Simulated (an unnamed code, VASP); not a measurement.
# What PBEsol and HSE06 cost for LaC2

The system is a crystal of composition LaC2. A run at the HSE06 level (3 atoms, 5×5×5 k mesh) took 5.0 min in the unnamed code, on 2 threads of an Intel Xeon Platinum 8259CL (Cascade Lake).

Cell: 3 atoms, space group I4/mmm, edges of 4.305 Å, angles of 125.6°, 125.6° and 80.5°, 16.95 Å³ per atom. Single points with forces and stress, run with the unnamed code. Settings: no spin polarisation.

| Method | Basis | k mesh | Gap (eV) | Pressure (GPa) | Largest force (eV/Å) | Wall time | Hardware | Notes |
| --- | --- | --- | --- | --- | --- | --- | --- | --- |
| PBEsol | PAW, 420 eV | 10×10×10 | none | −1.1 | 1.296 | 1.5 s | 2 threads, AMD EPYC 9R45 (Zen 5) | also bands on a path |
| RPBE | PAW, 420 eV | 10×10×10 | none | 4.7 | 1.533 | 1.5 s | 2 threads, AMD EPYC 9R45 (Zen 5) | also bands on a path |
| r²SCAN | PAW, 500 eV | 6×6×6 | none | 1.9 | 0.782 | 2.9 s | 1 thread, Intel Xeon Platinum 8488C (Sapphire Rapids) |  |
| HSE06 | PAW, 420 eV | 5×5×5 | none | 0.4 | 0.540 | 5.0 min | 2 threads, Intel Xeon Platinum 8259CL (Cascade Lake) | also bands on a path and fields on a grid |
| PBE0 | PAW, 420 eV | 5×5×5 | none | 0.3 | 0.446 | 23 s | 1 × NVIDIA H100 + 2 threads, AMD EPYC 7R13 (Zen 3) |  |

No ratio to PBEsol is drawn for r²SCAN, HSE06 or PBE0, since the runs differ in hardware and settings.

The starting cell is the same as above. Relaxations of cell and atoms, run with VASP 6.6.1. Settings: plane waves to 520 eV with PAW (C, La); a 16×16×16 k mesh; no spin polarisation.

| Method | Relaxed volume (Å³/atom) | Gap (eV) |
| --- | --- | --- |
| LDA | 16.12 | none |
| r²SCAN+rVV10 | 16.94 | none |

The cell relaxes to 16.94 Å³ per atom with r²SCAN+rVV10, against 16.12 with LDA.

Starting cell: 3 atoms, space group I4/mmm, edges of 4.242 Å, angles of 125.6°, 125.6° and 80.5°, 16.22 Å³ per atom. Relaxation at fixed volume, run with the unnamed code. Settings: plane waves to 420 eV with PAW; an 8×8×8 k mesh; no spin polarisation. HSE06 took 2.9 min on 4 threads of an Arm Neoverse V2. Result: no gap.

The HSE06 (single point) run was launched with `dft run input.yaml --threads 2 --pin off --max-ram 5632MiB --backend cpu --events-out ev --progress --plain --runs-dir out`.

Each time is the wall time of a single run on a shared host, where other jobs can slow it. Other jobs may have used the GPU too. The times of the unnamed code are those of a development build of December 2026. The 5×5×5 mesh is coarse, and a denser one would cost more. Some runs may not have reached the lowest state. Results belong to these settings; their convergence is not shown here.
